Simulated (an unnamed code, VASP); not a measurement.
# What HSE06 cost for W16TeS31

The system is a slab of composition W16TeS31. A run at the HSE06 level (48 atoms, 1×1×1 k mesh) finished in 6.6 min in the unnamed code, on 7 threads of an Arm Neoverse V2.

Cell: 48 atoms, edges of 12.581, 12.581 and 18.000 Å, angles of 90°, 90° and 120°. Single points with forces, populations and analysis of states, run with the unnamed code. Settings: a 1×1×1 k mesh; no spin polarisation. Each one ran with 7 threads of an Arm Neoverse V2.
- r²SCAN (plane waves to 500 eV with PAW): 50 s; gap 2.51 eV, largest force 0.177 eV/Å
- HSE06 (plane waves to 420 eV with PAW): 6.6 min; gap 2.97 eV, largest force 0.120 eV/Å

No cost ratio is given, since the runs differ in settings.

The cell is the same as above. Single points with forces and stress, computed with VASP 6.6.1. Settings: a 1×1×1 k mesh; no spin polarisation.
- PBEsol (plane waves to 400 eV with PAW (S, Te, W_sv); also fields on a grid): gap 2.35 eV, largest force 0.052 eV/Å
- r²SCAN (plane waves to 440 eV with PAW (S, Te, W_sv)): gap 2.51 eV, largest force 0.201 eV/Å

r²SCAN includes a first step with PBE.

Each step of the r²SCAN (VASP) run was launched with `mpirun -np 1 vasp_gam > vasp.out`.

Each time is the wall time of a single run on a host shared with other jobs, which makes it rough. The unnamed code was a development build of December 2026, and later builds may differ in speed. Gaps lie between the cell's highest filled and lowest empty level on the k mesh. The results hold for the settings shown, and need not be converged.
